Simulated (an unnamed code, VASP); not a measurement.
AgSi32 at 4 levels of theory: results, times and hardware

The system is a supercell of composition AgSi32 with a charge of +1 per cell.

Cell: 33 atoms, edges of 9.474 Å, angles of 109.5°, 19.84 Å³ per atom. Single points with forces, computed with the unnamed code. Settings: a 1×1×1 shifted k mesh; no spin polarisation. Each one ran with 8 threads of an Intel Xeon Platinum 8259CL (Cascade Lake).

Method  Basis                         Gap (eV)  Largest force (eV/Å)  Wall time
LDA     PAW (an earlier set), 420 eV  1.40      0.176                 3.4 s
PBE     PAW (an earlier set), 550 eV  1.51      0.023                 4.1 s
r²SCAN  PAW (an earlier set), 500 eV  1.76      0.086                 6.0 s

No ratio to PBE is drawn for r²SCAN, since the runs differ in settings.

Cell: 33 atoms, edges of 9.474 Å, angles of 109.5°, 19.84 Å³ per atom. Its atoms' positions may differ from those above. Single point with forces, stress and fields on a grid, computed with VASP 6.6.1. Settings: plane waves to 400 eV with PAW (Ag, Si); a 1×1×1 shifted k mesh; no spin polarisation; PBE0 (PRECFOCK = Fast). Result: largest force 2.306 eV/Å.

The forces show that the atoms are well away from equilibrium.

Each step of the PBE0 run was launched with:
    mpirun -np 1 vasp_std > vasp.out

Times are wall-clock times, each measured once on a shared host, where other jobs can slow it. The times of the unnamed code are those of a development build of December 2026. Gaps lie between the cell's highest filled and lowest empty level on the k mesh. The 1×1×1 mesh is coarse, and a denser one would cost more. The results hold for the settings shown, and need not be converged.
